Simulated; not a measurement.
# Timings for CH4AlBSi: HF and r²SCAN

CH4AlBSi has 8 atoms, and is taken here as neutral and with spin multiplicity 1. A run at the r²SCAN-D4/def2-SVP level (84 basis functions) needed 1.6 s, on 2 threads of an Arm Neoverse V1.

Neighbour distances include: Al–Si 2.41 Å, B–Si 1.90 Å, B–C 1.41 Å, Al–H 1.59 Å. Single points, computed with an electronic-structure code. Each run used 2 threads of an Arm Neoverse V1.

| Method | Basis | Energy (hartree) | Wall time | Notes |
| --- | --- | --- | --- | --- |
| r²SCAN-D4 | def2-SVP (84 functions) | −596.84831 | 1.6 s | no search from other starts |
| HF | STO-3G (32 functions) | −588.54805 | 0.12 s |  |

No ratio is drawn from the two times, since the runs differ in settings.

The r²SCAN-D4/def2-SVP run was launched with `dft run input.yaml --threads 2 --pin off --max-ram 4350MiB --events-out events.jsonl --progress --plain --runs-dir runs`.

Times are wall-clock times, each measured once on a host shared with other jobs, which makes it rough. The program was a development build of December 2026, and later builds may differ in speed. Unless noted, its times include a search for a lower state from other starts. The results hold for the settings shown, and need not be converged.
